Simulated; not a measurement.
C4H6N2Se at 3 levels of theory: results, times and hardware

C4H6N2Se (SMILES Nc1c[se]c(N)c1) has 13 atoms, and is taken here as neutral and with spin multiplicity 1. A run at the CCSD(T)/def2-SVP level (146 basis functions) finished in 1.7 min, on 2 threads of an Intel Xeon at 2.5 GHz (Skylake/Cascade Lake). Every run below took under five minutes.

Neighbour distances include: C–Se 1.88 Å, C–N 1.38 to 1.40 Å, C–C 1.37 to 1.44 Å, N–H 1.01 to 1.02 Å. Single points, run with an electronic-structure code. Each one ran with 2 threads of an Intel Xeon at 2.5 GHz (Skylake/Cascade Lake).

Method   Basis                       Energy (hartree)  Correlation energy (hartree)  Wall time  Notes
MP2      def2-TZVPP (318 functions)  −2665.10542       −1.33101                      40 s       15 frozen orbitals
CCSD(T)  def2-SVP (146 functions)    −2664.35011       −1.17443                      1.7 min    15 frozen orbitals

No ratio is drawn from the two times, since the runs differ in settings.

Another geometry was used too. Neighbour distances include: C–Se 1.87 to 1.88 Å, C–N 1.38 to 1.39 Å, C–C 1.36 to 1.43 Å, N–H 1.01 Å. Single point, computed with an electronic-structure code. Settings: def2-SVP (146 functions); no search from other starts. r²SCAN-D4 took 5.4 s on 2 threads of an Intel Xeon at 2.5 GHz (Skylake/Cascade Lake). Result: energy −2666.43081 hartree, HOMO–LUMO gap 3.77 eV.

The CCSD(T)/def2-SVP run was launched with:
    dft run input.yaml --threads 2 --pin off --max-ram 5220MiB --events-out events.jsonl --progress --plain --runs-dir runs

Each time is the wall time of a single run on a host shared with other jobs, which makes it rough. The program was a development build of December 2026, and later builds may differ in speed. Unless noted, its times include a search for a lower state from other starts. Results belong to these settings; their convergence is not shown here.
